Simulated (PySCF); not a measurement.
# C4H10AsB at 2 levels of theory: results, times and hardware

C4H10AsB has 16 atoms, and is taken here as neutral and with spin multiplicity 1. An NMR calculation at the PBE0/pcSseg-1 level (176 basis functions) needed 63 s in PySCF, on 1 thread of an Intel Xeon at 2.5 GHz. Every run below took under five minutes.

Neighbour distances include: C–As 1.98 to 2.01 Å, B–As 2.38 Å, C–C 1.53 Å, B–C 1.56 Å. NMR calculations, run with PySCF 2.14.0 (with in-house routines). Settings: pcSseg-1 (176 functions); density fitting. Each one ran with 1 thread of an Intel Xeon at 2.5 GHz.

| Method | Mean C shielding (ppm) | Mean H shielding (ppm) | HOMO–LUMO gap (eV) | Wall time | Notes |
| --- | --- | --- | --- | --- | --- |
| CAM-B3LYP | 153.5 | 29.52 | 9.59 | 83 s |  |
| PBE0 | 155.0 | 29.39 | 7.21 | 63 s | continuum solvent, chloroform |

No ratio is drawn from the two times, since the runs differ in settings.

Each time is the wall time of a single run on a shared host, where other jobs can slow it. Results belong to these settings; their convergence is not shown here.
